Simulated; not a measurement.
# GePH7 at 12 levels of theory: results, times and hardware

GePH7 has 9 atoms, and is taken here as neutral and with spin multiplicity 1. A run at the CCSD(T)/def2-TZVPP level (188 basis functions) took 53 s, on 2 threads of an Arm Neoverse V1.

Neighbour distances: Ge–P 2.61 Å, Ge–H 1.54 to 1.87 Å, P–H 1.41 to 1.62 Å. The geometry comes from a search for a transition state. Single points, computed with an electronic-structure code. Hardware for each run: 2 threads of an Arm Neoverse V1.

| Method | Basis | Energy (hartree) | Correlation energy (hartree) | HOMO–LUMO gap (eV) | Wall time | Notes |
| --- | --- | --- | --- | --- | --- | --- |
| BLYP-D4 | def2-TZVPP (188 functions) | −2422.49566 | – | – | 2.0 s |  |
| PBE-D4 | def2-TZVPP (188 functions) | −2421.96665 | – | – | 2.0 s |  |
| B97M-V | def2-TZVPP (188 functions) | −2421.97493 | – | – | 10 s |  |
| r²SCAN-D4 | def2-TZVPP (188 functions) | −2422.40783 | – | – | 4.1 s |  |
| HF | STO-3G (34 functions) | −2392.51538 | – | – | 0.15 s |  |
| B3LYP-D4 | def2-TZVPP (188 functions) | −2422.53017 | – | – | 3.0 s |  |
| PBE0-D4 | def2-TZVPP (188 functions) | −2422.04966 | – | 5.31 | 2.9 s |  |
| ωB97M-V | def2-TZVPP (188 functions) | −2422.26638 | – | – | 9.5 s |  |
| PBE-QIDH | def2-TZVPP (188 functions) | −2421.62515 | – | – | 5.5 s | 14 frozen orbitals |
| MP2 | def2-QZVPP (369 functions) | −2420.84245 | −0.76490 | – | 19 s | 14 frozen orbitals |
| RPA@PBE | def2-TZVPP (188 functions) | −2420.83443 | −0.85958 | – | 4.1 s | 14 frozen orbitals |
| CCSD(T) | def2-TZVPP (188 functions) | −2420.57404 | −0.54925 | – | 53 s | 14 frozen orbitals |

On like hardware and at like settings, PBE-QIDH/def2-TZVPP took about 2.7 times as long as PBE-D4/def2-TZVPP, RPA@PBE/def2-TZVPP about 2.0 times and CCSD(T)/def2-TZVPP about 26 times. No ratio to PBE-D4/def2-TZVPP is drawn for MP2/def2-QZVPP, since the runs differ in settings.

The CCSD(T)/def2-TZVPP run was launched with `dft run in.yaml --threads 2 --pin off --events-out ev --progress --plain --max-ram 4352MiB`.

Times are wall-clock times, each measured once on a shared host, where other jobs can slow it. The times of the program are those of a development build of December 2026. Unless noted, its times include a search for a lower state from other starts. Results belong to these settings; their convergence is not shown here.
